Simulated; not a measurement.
# What HF and PBE0 cost for GaSiNH7Cl

GaSiNH7Cl has 11 atoms, and is taken here as neutral and with spin multiplicity 1. A geometry optimisation at the PBE0/def2-mTZVP level (120 basis functions) took 20 s, on 4 threads of an Arm Neoverse V2. Every run below took under a minute.

Neighbour distances at the start include: Ga–Cl 2.15 Å, Ga–N 1.89 Å, Si–N 1.73 Å, Ga–H 1.55 Å. No bond of normal length joins GaSiNH5Cl and H2, which come within 2.28 Å. Geometry optimisation, computed with an electronic-structure code. Settings: def2-mTZVP (120 functions). PBE0 took 20 s on 4 threads of an Arm Neoverse V2. Result: energy −2732.99167 hartree, dipole 1.52 D.

Neighbour distances at the start include: Ga–Cl 2.16 Å, Ga–N 1.89 Å, Si–N 1.74 Å, Ga–H 1.55 Å. No bond of normal length joins GaSiNH5Cl and H2, which come within 2.28 Å. Geometry optimisation, run with an electronic-structure code. Settings: def2-SVP (117 functions). HF took 21 s on 2 threads of an Arm Neoverse V1. Result: energy −2729.74632 hartree, dipole 2.72 D.

The PBE0/def2-mTZVP run was launched with `dft run input.yaml --threads 4 --pin off --max-ram 5120MiB --backend cpu --events-out ev --progress --plain --runs-dir out`.

Each time is the wall time of a single run on a shared host, where other jobs can slow it. The program was a development build of December 2026, and later builds may differ in speed. Unless noted, its times include a search for a lower state from other starts. The results hold for the settings shown, and need not be converged.
